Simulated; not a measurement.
# How long does RPA@PBE take for GeSi6?

GeSi6 has 7 atoms, and is taken here with a charge of −1 and with spin multiplicity 2. A run at the RPA@PBE/def2-TZVPD level (312 basis functions) needed 22 s, on 4 threads of an Intel Xeon Platinum 8175M (Skylake), building on an earlier run.

Neighbour distances: Ge–Si 2.50 to 2.78 Å, Si–Si 2.31 to 2.64 Å. Single points, run with an electronic-structure code. Settings: unrestricted; no search from other starts. Hardware for each run: 4 threads of an Intel Xeon Platinum 8175M (Skylake).

| Method | Basis | Energy (hartree) | Correlation energy (hartree) | Wall time | Notes |
| --- | --- | --- | --- | --- | --- |
| PBE-D4 | def2-TZVPD (312 functions) | −3812.94674 | – | 15 s | started from an earlier run; also forces |
| B97M-V | def2-TZVPD (312 functions) | −3813.26751 | – | 43 s | started from an earlier run |
| r²SCAN-D4 | def2-TZVPD (312 functions) | −3813.93121 | – | 29 s | started from an earlier run |
| HF | STO-3G (72 functions) | −3765.03980 | – | 2.1 s |  |
| PBE0-D4 | def2-TZVPD (312 functions) | −3813.12584 | – | 27 s | started from an earlier run |
| MP2 | def2-TZVPD (312 functions) | −3809.92222 | −0.96899 | 39 s | 39 frozen orbitals; started from an earlier run |
| RPA@PBE | def2-TZVPD (312 functions) | −3810.35859 | −1.50402 | 22 s | 39 frozen orbitals; started from an earlier run |

No ratio to PBE-D4/def2-TZVPD is drawn for the higher levels, since the runs differ in settings. The highest filled level lies above zero in at least one run, where the extra charge is then held only by the finite basis.

The RPA@PBE/def2-TZVPD run was launched with `dft run in.yaml --threads 4 --pin off --events-out ev --progress --plain --max-ram 4787MiB`.

Each time is the wall time of a single run on a shared host, where other jobs can slow it. The program was a development build of December 2026, and later builds may differ in speed. Results belong to these settings; their convergence is not shown here.
